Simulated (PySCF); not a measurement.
Timings for C6H5F3O: revPBE and PBE0

C6H5F3O (SMILES CC(F)=CC(F)=C(F)C=O) has 15 atoms, and is taken here as neutral and with spin multiplicity 1. An NMR calculation at the PBE0/pcSseg-1 level (195 basis functions) needed 27 s in PySCF, on 1 thread of an Intel Xeon Platinum 8488C (Sapphire Rapids).

Neighbour distances: C–F 1.34 to 1.35 Å, C–O 1.20 Å, C–C 1.34 to 1.48 Å, C–H 1.08 to 1.11 Å. NMR calculation, computed with PySCF 2.14.0 (with in-house routines). Settings: pcSseg-1 (195 functions); density fitting. PBE0 took 27 s on 1 thread of an Intel Xeon Platinum 8488C (Sapphire Rapids). Result: mean C shielding 52.3 ppm, mean H shielding 27.29 ppm, HOMO–LUMO gap 4.80 eV.

The geometry is the same as above. Single point, computed with PySCF 2.14.0 (with in-house routines). Settings: pcseg-1 (165 functions); density fitting. revPBE took 22 s on 1 thread of an Intel Xeon Platinum 8488C (Sapphire Rapids). Result: energy −606.03680 hartree, HOMO–LUMO gap 2.79 eV, dipole 4.95 D.

Times are wall-clock times, each measured once on a shared host, where other jobs can slow it. The results hold for the settings shown, and need not be converged.
